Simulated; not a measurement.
# CH3BClISi at 2 levels of theory: results, times and hardware

CH3BClISi (SMILES ClB=C[SiH2]I) has 8 atoms, and is taken here as neutral and with spin multiplicity 1. A run at the r²SCAN-D4/def2-SVP level (105 basis functions) needed 3.9 s, on 2 threads of an Arm Neoverse N1. Every run below took under ten seconds.

Neighbour distances include: Si–I 2.49 Å, B–Cl 1.63 Å, Si–C 1.86 Å, B–C 1.39 Å. Single points, computed with an electronic-structure code. Each one ran with 2 threads of an Arm Neoverse N1.

| Method | Basis | Energy (hartree) | Wall time | Notes |
| --- | --- | --- | --- | --- |
| r²SCAN-D4 | def2-SVP (105 functions) | −1111.92465 | 3.9 s | no search from other starts; core potential |
| HF | STO-3G (58 functions) | −7654.41590 | 0.91 s |  |

No cost ratio is given, since the runs differ in settings.

The r²SCAN-D4/def2-SVP run was launched with `dft run input.yaml --threads 2 --pin off --max-ram 4350MiB --events-out events.jsonl --progress --plain --runs-dir runs`.

Times are wall-clock times, each measured once on a shared host, where other jobs can slow it. The times of the program are those of a development build of December 2026. Unless noted, its times include a search for a lower state from other starts. The results hold for the settings shown, and need not be converged.
